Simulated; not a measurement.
# How long does r²SCAN take for TiN2H4Cl2?

TiN2H4Cl2 has 9 atoms, and is taken here as neutral and with spin multiplicity 1. A run at the r²SCAN-D4/def2-SVP level (115 basis functions) took 4.5 s, on 2 threads of an Arm Neoverse V2. Every run below took under ten seconds.

Neighbour distances include: Ti–Cl 2.18 to 2.82 Å, Ti–N 1.72 to 1.87 Å, N–Cl 2.00 Å, Cl–H 1.26 Å. No bond of normal length joins TiN2H3Cl2 and H, which come within 1.84 Å. Single points, computed with an electronic-structure code. Hardware for each run: 2 threads of an Arm Neoverse V2.
- r²SCAN-D4 (def2-SVP, 115 functions; no search from other starts): 4.5 s; energy −1881.05904 hartree, HOMO–LUMO gap 2.71 eV
- HF (STO-3G, 50 functions): 0.44 s; energy −1858.42939 hartree

No cost ratio is given, since the runs differ in settings.

The r²SCAN-D4/def2-SVP run was launched with `dft run input.yaml --threads 2 --pin off --max-ram 5220MiB --events-out events.jsonl --progress --plain --runs-dir runs`.

Times are wall-clock times, each measured once on a shared host, where other jobs can slow it. The times of the program are those of a development build of December 2026. Unless noted, its times include a search for a lower state from other starts. Results belong to these settings; their convergence is not shown here.
